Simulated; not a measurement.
# Sn23O48 at 5 levels of theory: results, times and hardware

The system is a supercell of composition Sn23O48 with a charge of −4 per cell. A run at the HSE06 level (71 atoms, 1×1×1 k mesh) finished in 31 s, on one NVIDIA H100 GPU and 4 threads of an AMD EPYC 7R13 (Zen 3).

Cell: 71 atoms, edges of 9.538, 9.538 and 9.636 Å, angles of 90°, 12.35 Å³ per atom. Single points with forces, populations and analysis of states, run with an electronic-structure code. Settings: no spin polarisation. Each run used one NVIDIA H100 GPU and 4 threads of an AMD EPYC 7R13 (Zen 3).

| Method | Basis | k mesh | Gap (eV) | Largest force (eV/Å) | Wall time | Notes |
| --- | --- | --- | --- | --- | --- | --- |
| LDA | PAW, 420 eV | 1×1×1 shifted | 1.75 | 0.296 | 7.1 s | symmetry off |
| PBE | PAW, 420 eV | 1×1×1 shifted | 1.85 | 0.274 | 8.0 s | symmetry off |
| r²SCAN | PAW, 500 eV | 1×1×1 shifted | 2.37 | 0.271 | 15 s | symmetry off |
| HSE06 | PAW, 420 eV | 1×1×1 | 2.37 | 0.614 | 31 s |  |
| PBE0 | PAW, 420 eV | 1×1×1 shifted | 4.14 | 0.593 | 43 s | symmetry off |

No ratio to PBE is drawn for r²SCAN, HSE06 or PBE0, because of different settings or a GPU on a shared host. The gap is 2.29 eV wider with PBE0 than with PBE.

The HSE06 run was launched with `dft run in.yaml --threads 4 --pin off --max-ram 61750MiB --runs-dir r --events-out ev --progress --plain --backend cuda --devices 0, --max-vram 37GiB`.

Each time is the wall time of a single run on a shared host, where other jobs can slow it. Other jobs may have used the GPU too. The times of the program are those of a development build of December 2026. Gaps lie between the cell's highest filled and lowest empty level on the k mesh. Results belong to these settings; their convergence is not shown here.
